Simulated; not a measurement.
# C6H6FNO at 2 levels of theory: results, times and hardware

C6H6FNO (SMILES Nc1c(O)cccc1F) has 15 atoms, and is taken here as neutral and with spin multiplicity 3, which need not be its ground state. A run at the PBE0/def2-SVPD level (234 basis functions) finished in 48 s, on 4 threads of an Arm Neoverse V1.

Neighbour distances include: C–F 1.35 Å, C–O 1.37 Å, C–N 1.38 Å, C–C 1.39 to 1.41 Å. Single point, computed with an electronic-structure code. Settings: def2-SVPD (234 functions); unrestricted. PBE0 took 48 s on 4 threads of an Arm Neoverse V1. Result: energy −461.11612 hartree.

Another geometry was used too. Neighbour distances include: C–F 1.36 Å, C–O 1.37 Å, C–N 1.37 Å, C–C 1.38 to 1.41 Å. Single point, computed with an electronic-structure code. Settings: def2-SVP (156 functions); unrestricted; no search from other starts. r²SCAN-D4 took 7.5 s on 4 threads of an Arm Neoverse V1. Result: energy −461.34731 hartree.

The PBE0/def2-SVPD run was launched with `dft run input.yaml --threads 4 --pin off --max-ram 7830MiB --events-out events.jsonl --progress --plain --runs-dir runs`.

Each time is the wall time of a single run on a host shared with other jobs, which makes it rough. The times of the program are those of a development build of December 2026. Unless noted, its times include a search for a lower state from other starts. Results belong to these settings; their convergence is not shown here.
